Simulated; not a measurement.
What PBE and CCSD(T) cost for KLiAlH2Br

KLiAlH2Br has 6 atoms, and is taken here as neutral and with spin multiplicity 1. A run at the CCSD(T)/def2-SVP level (93 basis functions) needed 16 s, on 1 thread of an Intel Xeon at 2.7 GHz. Every run below took under a minute.

Neighbour distances include: K–Br 3.25 Å, Al–Br 2.30 Å, K–Al 3.28 Å, K–Li 3.13 Å. Single points, run with an electronic-structure code. Settings: def2-SVP (93 functions). Each one ran with 1 thread of an Intel Xeon at 2.7 GHz.

Method         Energy (hartree)  Correlation energy (hartree)  Wall time  Notes
PBE-D3(BJ)     −3424.04121       –                             3.6 s
PBEsol         −3421.01341       –                             6.0 s
r²SCAN-D3(BJ)  −3424.73628       –                             6.3 s
HF             −3421.67401       –                             3.0 s
B3LYP          −3424.87917       –                             9.9 s
LC-ωPBE        −3424.20731       –                             5.7 s
ωB97M-V        −3424.60999       –                             20 s
B2PLYP         −3424.08029       –                             11 s       19 frozen orbitals
MP2            −3422.04804       −0.37403                      4.2 s      19 frozen orbitals
RPA@PBE        −3422.25885       −0.61057                      7.8 s      19 frozen orbitals
CCSD(T)        −3422.08553       −0.41152                      16 s       19 frozen orbitals

At the same numerical settings on the same kind of machine, r²SCAN-D3(BJ) took about 1.7 times as long as PBE-D3(BJ), ωB97M-V about 5.6 times and RPA@PBE about 2.2 times. No ratio to PBE-D3(BJ) is drawn for B2PLYP, MP2 or CCSD(T), because of different settings or searches for a lower state. MP2 gives 91 % of the correlation energy of CCSD(T).

The CCSD(T) run was launched with:
    dft run job.yaml --threads 1 --pin off --max-ram 2610MiB --events-out events.jsonl --progress --plain --runs-dir runs

Times are wall-clock times, each measured once on a host shared with other jobs, which makes it rough. The program was a development build of December 2026, and later builds may differ in speed. Unless noted, its times include a search for a lower state from other starts. Results belong to these settings; their convergence is not shown here.
